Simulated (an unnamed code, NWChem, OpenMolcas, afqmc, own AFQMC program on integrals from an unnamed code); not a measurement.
# CH2ClNSi at 12 levels of theory: results, times and hardware

CH2ClNSi (SMILES N#C[SiH2]Cl) has 6 atoms, and is taken here as neutral and with spin multiplicity 1. A run at the AFQMC/CISD/def2-TZVP level (148 basis functions) finished in afqmc, on one NVIDIA H100 GPU and 1 thread of an AMD EPYC 7R13 (Zen 3), building on an earlier run.

Neighbour distances: Si–Cl 2.03 Å, Si–C 1.85 Å, C–N 1.15 Å, Si–H 1.47 Å. Single points, computed with the unnamed code. Settings: def2-SVPD (107 functions). Hardware for each run: 1 thread of an Intel Xeon Platinum 8259CL (Cascade Lake).

| Method | Energy (hartree) | Correlation energy (hartree) | HOMO–LUMO gap (eV) | Wall time | Notes |
| --- | --- | --- | --- | --- | --- |
| PBE | −843.03420 | – | 5.95 | 12 s |  |
| SVWN5 | −840.03912 | – | 5.77 | 8.1 s |  |
| r²SCAN | −843.37626 | – | 6.56 | 23 s |  |
| HF | −841.66316 | – | 14.84 | 5.7 s |  |
| B3LYP | −843.52277 | – | 7.80 | 12 s |  |
| HSE06 | −843.08232 | – | 7.47 | 11 s |  |
| PBE0 | −843.10131 | – | 8.25 | 15 s |  |
| B2PLYP | −843.13553 | – | – | 26 s | 12 frozen orbitals |
| MP2 | −842.19402 | −0.53086 | – | 6.6 s | 12 frozen orbitals |
| RPA@PBE | −842.47887 | −0.85194 | – | 15 s | 12 frozen orbitals |
| CCSD(T) | −842.24650 | −0.58334 | – | 45 s | 12 frozen orbitals |

With matching settings and hardware, B2PLYP took about 3.2 times as long as SVWN5, MP2 about 0.81 times and RPA@PBE about 1.9 times. A ratio under one can come from fewer iterations or a quieter host. No ratio to SVWN5 is drawn for CCSD(T), since the runs differ in settings. MP2 gives 91 % of the correlation energy of CCSD(T).

Another geometry was used too. Neighbour distances: Si–Cl 2.05 Å, Si–C 1.86 Å, C–N 1.16 Å, Si–H 1.48 Å. Single point, run with afqmc (an in-house AFQMC program). Settings: def2-TZVP (148 functions); 22 correlated electrons; integrals made beforehand. AFQMC/CISD (phaseless, with the CISD trial state; statistical error 0.27 millihartree) on one NVIDIA H100 GPU and 1 thread of an AMD EPYC 7R13 (Zen 3). Result: energy −842.72165 hartree.

Neighbour distances: Si–Cl 2.03 Å, Si–C 1.85 Å, C–N 1.15 Å, Si–H 1.47 Å. Single points, computed with OpenMolcas 26.06. Settings: def2-SVPD (107 functions). Each run used 1 thread of an Intel Xeon Platinum 8259CL (Cascade Lake).

| Method | Energy (hartree) | Correlation energy (hartree) | HOMO–LUMO gap (eV) | Dipole (D) | Notes |
| --- | --- | --- | --- | --- | --- |
| PBE | −843.03420 | – | 5.95 | 3.00 | also forces |
| r²SCAN | −843.37625 | – | 6.56 | 3.07 | also forces |
| HF | −841.66316 | – | 14.84 | 3.27 | also forces |
| PBE0 | −843.10131 | – | 8.25 | 3.08 | also forces |
| B2PLYP | −843.13553 | – | – | – | 12 frozen orbitals |
| MP2 | −842.19402 | −0.53086 | – | – | 12 frozen orbitals |
| CCSD(T) | −842.24650 | −0.58334 | – | – | 12 frozen orbitals; Cholesky decomposition |

The geometry is the same as just above. Single points, computed with NWChem 7.3.0. Settings: def2-SVPD (107 functions). Each run used 1 thread of an AMD EPYC 9R45 (Zen 5).

| Method | Energy (hartree) | Correlation energy (hartree) | HOMO–LUMO gap (eV) | Dipole (D) | Notes |
| --- | --- | --- | --- | --- | --- |
| PBE | −843.03420 | – | 5.95 | 3.00 | also forces |
| HF | −841.66316 | – | 14.84 | 3.27 | also forces |
| PBE0 | −843.10131 | – | 8.25 | 3.08 | also forces |
| MP2 | −842.19402 | −0.53086 | – | – | 12 frozen orbitals; also forces |
| CCSD(T) | −842.24650 | −0.58334 | – | – | 12 frozen orbitals |

On like hardware and at like settings, PBE0 took about as long as PBE. No ratio to PBE is drawn for MP2 or CCSD(T), since the runs differ in settings. MP2 gives 91 % of the correlation energy of CCSD(T).

The AFQMC/CISD/def2-TZVP run was launched with `afqmc ham --method phaseless --trial cisd --walkers 1300 --populations 20 --least-time 60 --time-step 0.005 --steps-per-block 50 --equilibration-blocks 28 --max-blocks 4000 --target-error 0.00028 --factor-cut 1e-05 --seed 8286 --release-times 0.24,0.5,1 --release-step 0.02 --release-every 4 --taylor-order 6`.

Each time is the wall time of a single run on a shared host, where other jobs can slow it. The unnamed code was a development build of December 2026, and later builds may differ in speed. Unless noted, its times include a search for a lower state from other starts. Results belong to these settings; their convergence is not shown here.
